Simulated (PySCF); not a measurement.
# CH5N2P at 2 levels of theory: results, times and hardware

CH5N2P (SMILES N.N#CP) has 9 atoms, and is taken here as neutral and with spin multiplicity 1. An NMR calculation at the PBE0/pcSseg-2 level (221 basis functions) needed 13 s in PySCF, on 1 thread of an AMD EPYC 9R45 (Zen 5).

Neighbour distances: C–P 1.81 Å, C–N 1.16 Å, P–H 1.42 Å, N–H 1.02 Å. No bond of normal length joins CH2NP and NH3, which come within 2.88 Å. TDDFT calculation with polarisability, computed with PySCF 2.14.0 (with in-house routines). Settings: def2-SVPD (124 functions); density fitting. CAM-B3LYP (6 singlets and 2 triplets) took 5.1 s on 1 thread of an AMD EPYC 9R45 (Zen 5). Result: lowest singlet excitation 6.31 eV, HOMO–LUMO gap 9.98 eV.

The geometry is the same as above. NMR calculation with field gradients, run with PySCF 2.14.0 (with in-house routines). Settings: pcSseg-2 (221 functions); density fitting. PBE0 took 13 s on 1 thread of an AMD EPYC 9R45 (Zen 5). Result: mean C shielding 58.4 ppm, mean H shielding 29.77 ppm, HOMO–LUMO gap 7.59 eV.

Times are wall-clock times, each measured once on a host shared with other jobs, which makes it rough. Results belong to these settings; their convergence is not shown here.
